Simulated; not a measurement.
# Si28H34: results and run times by method

Si28H34 has 62 atoms, and is taken here with a charge of +1 and with spin multiplicity 2. A run at the B3LYP-D4/def2-SVP level (674 basis functions) took 16 s, on one NVIDIA H100 GPU and 4 threads of an AMD EPYC 7R13 (Zen 3), building on an earlier run.

Neighbour distances: Si–Si 2.35 to 2.37 Å, Si–H 1.50 Å. Single points, run with an electronic-structure code. Settings: def2-SVP (674 functions); unrestricted; no search from other starts; density fitting. Each run used one NVIDIA H100 GPU and 4 threads of an AMD EPYC 7R13 (Zen 3).

| Method | Energy (hartree) | Wall time | Notes |
| --- | --- | --- | --- |
| PBE-D4 | −8119.82164 | 8.0 s | started from an earlier run |
| B3LYP-D4 | −8124.54274 | 16 s | started from an earlier run |
| PBE0-D4 | −8120.63264 | 16 s |  |

No ratio to PBE-D4 is drawn for B3LYP-D4 or PBE0-D4, because of different settings or a start from an earlier run.

The B3LYP-D4 run was launched with `dft run in.yaml --threads 4 --pin off --events-out ev --progress --plain --max-ram 46080MiB --backend cuda --devices 0, --max-vram 37GiB`.

Each time is the wall time of a single run on a shared host, where other jobs can slow it. Other jobs may have used the GPU too. The times of the program are those of a development build of December 2026. The results hold for the settings shown, and need not be converged.
